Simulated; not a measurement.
# CBN: results and run times by method

CBN has 3 atoms, and is taken here as neutral and with spin multiplicity 5, which need not be its ground state. A run at the CCSD(T)/def2-QZVPP level (171 basis functions) took 16 s, on 4 threads of an Arm Neoverse V2. Every run below took under a minute.

Neighbour distances: C–N 1.17 Å, B–C 1.45 Å. Single points, run with an electronic-structure code.

| Method | Basis | Energy (hartree) | Correlation energy (hartree) | Dipole (D) | Wall time | Hardware | Notes |
| --- | --- | --- | --- | --- | --- | --- | --- |
| PBE | cc-pVDZ (42 functions) | −117.22825 | – | – | 3.2 s | 1 thread, Arm Neoverse V1 | unrestricted |
| revPBE | cc-pVDZ (42 functions) | −117.35676 | – | – | 3.0 s | 1 thread, Arm Neoverse V1 | unrestricted |
| r²SCAN | cc-pVDZ (42 functions) | −117.32684 | – | 0.41 | 6.5 s | 1 thread, Arm Neoverse V1 | unrestricted; also forces |
| HF | cc-pVDZ (42 functions) | −116.76728 | – | – | 0.57 s | 1 thread, Arm Neoverse V1 | unrestricted |
| B3LYP | cc-pVDZ (42 functions) | −117.37916 | – | – | 1.4 s | 1 thread, Arm Neoverse V1 | unrestricted |
| PBE0 | cc-pVDZ (42 functions) | −117.23987 | – | 0.39 | 1.5 s | 1 thread, Arm Neoverse V1 | unrestricted; also forces |
| r²SCANh | cc-pVDZ (42 functions) | −117.32125 | – | – | 2.7 s | 1 thread, Arm Neoverse V1 | unrestricted |
| B2PLYP | cc-pVDZ (42 functions) | −117.25623 | – | – | 1.8 s | 1 thread, Arm Neoverse V1 | 3 frozen orbitals; unrestricted |
| RPA@PBE | cc-pVDZ (42 functions) | −117.18758 | −0.44305 | – | 4.5 s | 1 thread, Arm Neoverse V1 | 3 frozen orbitals; unrestricted |
| FIC-NEVPT4(SD)(8,8) | STO-3G (15 functions) | −115.33086 | – | – | 3.8 s | 1 thread, Arm Neoverse V1 | frozen core; restricted open-shell |
| CCSD(T) | cc-pVDZ (42 functions) | −117.04964 | −0.28237 | – | 1.4 s | 1 thread, Arm Neoverse V1 | 3 frozen orbitals; unrestricted |
| CCSD(T) | def2-TZVPP (93 functions) | −117.14912 | −0.34844 | – | 6.0 s | 1 × NVIDIA H100 + 2 threads, AMD EPYC 7R13 (Zen 3) | 3 frozen orbitals; unrestricted |
| CCSD(T) | def2-QZVPP (171 functions) | −117.17557 | −0.37021 | – | 16 s | 4 threads, Arm Neoverse V2 | 3 frozen orbitals; unrestricted |
| CCSDT(Q) | cc-pVDZ (42 functions) | −117.05200 | −0.28472 | – | 40 s | 1 thread, Arm Neoverse V1 | 3 frozen orbitals; unrestricted |

No ratio to PBE/cc-pVDZ is drawn for the higher levels, because of different hardware or settings or searches for a lower state. CCSDT(Q)/cc-pVDZ lies 2.36 millihartree below CCSD(T)/cc-pVDZ.

The CCSD(T)/def2-QZVPP run was launched with `dft run in.yaml --threads 4 --pin off --events-out ev --progress --plain --max-ram 9574MiB`.

Each time is the wall time of a single run on a shared host, where other jobs can slow it. Other jobs may have used the GPU too. The program was a development build of December 2026, and later builds may differ in speed. Unless noted, its times include a search for a lower state from other starts. The results hold for the settings shown, and need not be converged.
